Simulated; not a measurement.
# GaAl3P4: results and run times by method

The system is a crystal of composition GaAl3P4. A run at the r²SCAN level (8 atoms, 6×6×6 k mesh) needed 5.4 s, on 2 threads of an AMD EPYC 7R13 (Zen 3). Every run below took under ten seconds.

Cell: 8 atoms, space group Pm-3m, edges of 5.062 Å, angles of 90°, 16.22 Å³ per atom. Single points with forces, stress and bands on a path, computed with an electronic-structure code. Settings: a 6×6×6 k mesh; no spin polarisation. Hardware for each run: 2 threads of an AMD EPYC 7R13 (Zen 3).

| Method | Basis | Gap (eV) | Pressure (GPa) | Wall time |
| --- | --- | --- | --- | --- |
| PBE | PAW, 420 eV | none | 2.0 | 3.5 s |
| r²SCAN | PAW, 500 eV | none | 0.3 | 5.4 s |

No cost ratio is given, since the runs differ in settings.

Starting cell: 8 atoms, space group Pm-3m, edges of 5.096 Å, angles of 90°, 16.54 Å³ per atom. Relaxation of cell and atoms, computed with an electronic-structure code. Settings: plane waves to 500 eV with PAW; a 4×4×4 k mesh; no spin polarisation. r²SCAN took 8.6 s on 2 threads of an AMD EPYC 7R13 (Zen 3). Result: relaxed volume 16.22 Å³/atom, no gap.

The r²SCAN (single point) run was launched with `dft run input.yaml --threads 2 --pin off --max-ram 20275MiB --backend cpu --events-out ev --progress --plain --runs-dir out`.

Times are wall-clock times, each measured once on a host shared with other jobs, which makes it rough. The times of the program are those of a development build of December 2026. Results belong to these settings; their convergence is not shown here.
